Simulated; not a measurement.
# Timings for Sn21AsH28: PBE, PBE0 and more

Sn21AsH28 has 50 atoms, and is taken here with a charge of +2 and with spin multiplicity 2. A run at the PBE0-D4/def2-TZVP level (1266 basis functions) took 44 s, on one NVIDIA H100 GPU and 11 threads of an AMD EPYC 7R13 (Zen 3). Every run below took under a minute.

Neighbour distances: Sn–Sn 2.80 to 2.82 Å, Sn–As 2.66 to 2.67 Å, Sn–H 1.72 to 1.73 Å. Single points, computed with an electronic-structure code. Settings: def2-TZVP (1266 functions); unrestricted; no search from other starts; density fitting; core potential. Each one ran with one NVIDIA H100 GPU and 11 threads of an AMD EPYC 7R13 (Zen 3).

| Method | Energy (hartree) | Wall time | Notes |
| --- | --- | --- | --- |
| PBE-D4 | −6752.72993 | 16 s | started from an earlier run |
| BHLYP-D4 | −6751.70840 | 53 s | started from an earlier run |
| PBE0-D4 | −6753.01917 | 44 s |  |

No ratio to PBE-D4 is drawn for BHLYP-D4 or PBE0-D4, because of different settings or a start from an earlier run.

The PBE0-D4 run was launched with `dft run in.yaml --threads 11 --pin off --events-out ev --progress --plain --max-ram 120832MiB --backend cuda --devices 0, --max-vram 75GiB`.

Each time is the wall time of a single run on a shared host, where other jobs can slow it. The times of the program are those of a development build of December 2026. Results belong to these settings; their convergence is not shown here.
